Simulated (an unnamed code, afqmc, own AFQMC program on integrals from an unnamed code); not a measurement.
# GeNH2 at 14 levels of theory: results, times and hardware

GeNH2 has 4 atoms, and is taken here with a charge of +1 and with spin multiplicity 3, which need not be its ground state. A run at the CCSDT(Q)/cc-pVTZ level (101 basis functions) took 16 s in the unnamed code, on one NVIDIA H100 GPU and 2 threads of an AMD EPYC 7R13 (Zen 3).

Neighbour distances: Ge–N 1.82 Å, N–H 1.01 Å. Single points, run with the unnamed code.

| Method | Basis | Energy (hartree) | Correlation energy (hartree) | Wall time | Hardware | Notes |
| --- | --- | --- | --- | --- | --- | --- |
| PBE | cc-pVTZ (101 functions) | −2132.23387 | – | 4.3 s | 1 × NVIDIA H100 + 2 threads, AMD EPYC 7R13 (Zen 3) | unrestricted |
| B97M-V | cc-pVTZ (101 functions) | −2132.21215 | – | 8.0 s | 1 × NVIDIA H100 + 2 threads, AMD EPYC 7R13 (Zen 3) | unrestricted |
| r²SCAN | cc-pVTZ (101 functions) | −2132.57426 | – | 6.0 s | 1 × NVIDIA H100 + 2 threads, AMD EPYC 7R13 (Zen 3) | unrestricted |
| HF | cc-pVTZ (101 functions) | −2130.71244 | – | 8.0 s | 1 thread, AMD EPYC 7R13 (Zen 3) | unrestricted |
| B3LYP | cc-pVTZ (101 functions) | −2132.66546 | – | 2.3 s | 1 × NVIDIA H100 + 2 threads, AMD EPYC 7R13 (Zen 3) | unrestricted |
| PBE0 | cc-pVTZ (101 functions) | −2132.29066 | – | 2.5 s | 1 × NVIDIA H100 + 2 threads, AMD EPYC 7R13 (Zen 3) | unrestricted |
| ωB97M-V | cc-pVTZ (101 functions) | −2132.48083 | – | 7.0 s | 1 × NVIDIA H100 + 2 threads, AMD EPYC 7R13 (Zen 3) | unrestricted |
| B2PLYP | cc-pVTZ (101 functions) | −2132.16327 | – | 6.5 s | 1 × NVIDIA H100 + 2 threads, AMD EPYC 7R13 (Zen 3) | 15 frozen orbitals; unrestricted |
| MP2 | 6-31G* (54 functions) | −2130.53123 | −0.17465 | 6.0 s | 1 thread, Arm Neoverse V2 | 15 frozen orbitals; unrestricted; also forces |
| RPA@PBE | cc-pVTZ (101 functions) | −2131.12079 | −0.46150 | 9.5 s | 1 × NVIDIA H100 + 2 threads, AMD EPYC 7R13 (Zen 3) | 15 frozen orbitals; unrestricted |
| MRCISD+Q(4,7) | 6-31G (42 functions) | −2130.42897 | – | 7.5 s | 1 thread, Arm Neoverse V2 | frozen core; restricted open-shell |
| CCSD(T) | cc-pVTZ (101 functions) | −2130.97875 | −0.26628 | 17 s | 1 × NVIDIA H100 + 2 threads, AMD EPYC 7R13 (Zen 3) | 15 frozen orbitals; unrestricted |
| CCSDT(Q) | cc-pVTZ (101 functions) | −2130.97985 | −0.26738 | 16 s | 1 × NVIDIA H100 + 2 threads, AMD EPYC 7R13 (Zen 3) | 15 frozen orbitals; unrestricted |

No ratio to PBE/cc-pVTZ is drawn for the higher levels, because of different hardware or settings or searches for a lower state. CCSDT(Q)/cc-pVTZ lies 1.10 millihartree below CCSD(T)/cc-pVTZ.

Another geometry was used too. Neighbour distances: Ge–N 2.32 Å, N–H 1.02 Å. Single point, run with afqmc (an in-house AFQMC program). Settings: cc-pVTZ (101 functions); unrestricted; 10 correlated electrons; integrals made beforehand; AFQMC/CISD (phaseless, with the CISD trial state; statistical error 0.18 millihartree) on one NVIDIA H100 GPU and 2 threads of an AMD EPYC 7R13 (Zen 3). Result: energy −2131.00303 hartree.

A busy host probably lengthened the run of AFQMC/CISD.

The CCSDT(Q)/cc-pVTZ run was launched with `dft run in.yaml --threads 2 --pin off --events-out ev --progress --plain --max-ram 16896MiB --backend cuda --devices 0, --max-vram 18GiB`.

Times are wall-clock times, each measured once on a host shared with other jobs, which makes it rough. Other jobs may have used the GPU too. The unnamed code was a development build of December 2026, and later builds may differ in speed. Unless noted, its times include a search for a lower state from other starts. The results hold for the settings shown, and need not be converged.
